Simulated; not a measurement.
C2H6ClFSi2 at 2 levels of theory: results, times and hardware

C2H6ClFSi2 has 12 atoms, and is taken here as neutral and with spin multiplicity 1. A run at the CCSD(T)/def2-SVP level (126 basis functions) finished in 20 s, on 2 threads of an Intel Xeon at 2.7 GHz.

Neighbour distances include: Si–Cl 2.07 Å, Si–Si 2.65 Å, Si–C 1.89 to 1.93 Å, C–F 1.38 Å. Single points, run with an electronic-structure code. Hardware for each run: 2 threads of an Intel Xeon at 2.7 GHz.

Method   Basis                       Energy (hartree)  Correlation energy (hartree)  Wall time  Notes
MP2      def2-TZVPP (303 functions)  −1217.18809       −1.01191                      17 s       18 frozen orbitals
CCSD(T)  def2-SVP (126 functions)    −1216.46021       −0.86548                      20 s       18 frozen orbitals

No cost ratio is given, since the runs differ in settings.

The CCSD(T)/def2-SVP run was launched with:
    dft run input.yaml --threads 2 --pin off --max-ram 4350MiB --events-out events.jsonl --progress --plain --runs-dir runs

Each time is the wall time of a single run on a shared host, where other jobs can slow it. The program was a development build of December 2026, and later builds may differ in speed. Unless noted, its times include a search for a lower state from other starts. Results belong to these settings; their convergence is not shown here.
